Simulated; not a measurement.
# What r²SCAN and CCSD(T) cost for C3H6F2GeO

C3H6F2GeO (SMILES FC[C]1([GeH2][F])CO1) has 13 atoms, and is taken here as neutral and with spin multiplicity 1. A run at the CCSD(T)/def2-SVP level (146 basis functions) finished in 23 s, on 4 threads of an Intel Xeon Platinum 8488C (Sapphire Rapids). Every run below took under a minute.

Neighbour distances include: Ge–F 1.76 Å, Ge–C 1.97 Å, C–F 1.38 Å, C–O 1.42 to 1.44 Å. Single points, computed with an electronic-structure code. Hardware for each run: 4 threads of an Intel Xeon Platinum 8488C (Sapphire Rapids).

| Method | Basis | Energy (hartree) | Correlation energy (hartree) | Wall time | Notes |
| --- | --- | --- | --- | --- | --- |
| MP2 | def2-TZVPP (318 functions) | −2467.83124 | −1.48570 | 6.9 s | 15 frozen orbitals |
| CCSD(T) | def2-SVP (146 functions) | −2466.86291 | −1.25911 | 23 s | 15 frozen orbitals |

No ratio is drawn from the two times, since the runs differ in settings.

Another geometry was used too. Neighbour distances include: Ge–F 1.76 Å, Ge–C 1.98 Å, C–F 1.38 Å, C–O 1.39 to 1.40 Å. Single point, run with an electronic-structure code. Settings: def2-SVP (146 functions); no search from other starts. r²SCAN-D4 took 1.1 s on 4 threads of an Intel Xeon Platinum 8488C (Sapphire Rapids). Result: energy −2469.05262 hartree.

The CCSD(T)/def2-SVP run was launched with `dft run input.yaml --threads 4 --pin off --max-ram 7830MiB --events-out events.jsonl --progress --plain --runs-dir runs`.

Times are wall-clock times, each measured once on a shared host, where other jobs can slow it. The program was a development build of December 2026, and later builds may differ in speed. Unless noted, its times include a search for a lower state from other starts. The results hold for the settings shown, and need not be converged.
